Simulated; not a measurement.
What PBE and CCSD(T) cost for C9

C9 (SMILES C1=C=C=C=C=C=C=C=C=1) has 9 atoms, and is taken here as neutral and with spin multiplicity 1. A run at the CCSD(T)/cc-pVTZ level took 2.8 min, on 8 threads of an Arm Neoverse V2. Every run below took under five minutes.

Neighbour distances at the start: C–C 1.29 to 1.31 Å. Geometry optimisations, run with an electronic-structure code. Settings: cc-pVTZ. Hardware for each run: 8 threads of an Arm Neoverse V2.

Method   Energy (hartree)  Dipole (D)  Wall time
PBE      −342.20366        0.71        53 s
B3LYP    −342.60982        0.72        1.9 min
ωB97X-V  −342.46725        0.73        3.5 min

No ratio to PBE is drawn for B3LYP or ωB97X-V, because of possibly different numbers of steps.

Another geometry was used too. Neighbour distances: C–C 1.29 to 1.33 Å. Single point, computed with an electronic-structure code. Settings: cc-pVTZ. CCSD(T) (9 frozen orbitals) took 2.8 min on 8 threads of an Arm Neoverse V2. Result: energy −341.82831 hartree, correlation energy −1.40852 hartree.

The CCSD(T) run was launched with:
    dft run input.yaml --threads 8 --pin off --max-ram 16384MiB --backend cpu --events-out ev --progress --plain --runs-dir out

Each time is the wall time of a single run on a shared host, where other jobs can slow it. The times of the program are those of a development build of December 2026. Unless noted, its times include a search for a lower state from other starts. Results belong to these settings; their convergence is not shown here.
